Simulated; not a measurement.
# How long does PBE0 take for C2H4HfO3?

C2H4HfO3 has 10 atoms, and is taken here as neutral and with spin multiplicity 1. A geometry optimisation at the PBE0-D4/def2-TZVP level (219 basis functions) needed 35 s, on 4 threads of an Arm Neoverse V2. Every run below took under a minute.

Neighbour distances at the start include: Hf–O 1.89 Å, Hf–C 2.19 Å, C–C 1.21 Å, Hf–H 2.44 to 2.45 Å. Geometry optimisation, run with an electronic-structure code. Settings: def2-TZVP (219 functions); core potential. PBE0-D4 took 35 s on 4 threads of an Arm Neoverse V2. Result: energy −352.24594 hartree, dipole 2.46 D.

Neighbour distances include: Hf–O 1.89 Å, Hf–C 2.19 Å, C–C 1.21 Å, Hf–H 2.44 to 2.45 Å. Single point, computed with an electronic-structure code. Settings: def2-SVP (122 functions); no search from other starts; core potential. r²SCAN-D4 took 2.2 s on 2 threads of an Arm Neoverse V2. Result: energy −352.05723 hartree, HOMO–LUMO gap 5.82 eV.

The PBE0-D4/def2-TZVP run was launched with `dft run in.yaml --threads 4 --pin off --events-out ev --progress --plain --max-ram 11315MiB`.

Times are wall-clock times, each measured once on a shared host, where other jobs can slow it. The times of the program are those of a development build of December 2026. Unless noted, its times include a search for a lower state from other starts. The results hold for the settings shown, and need not be converged.
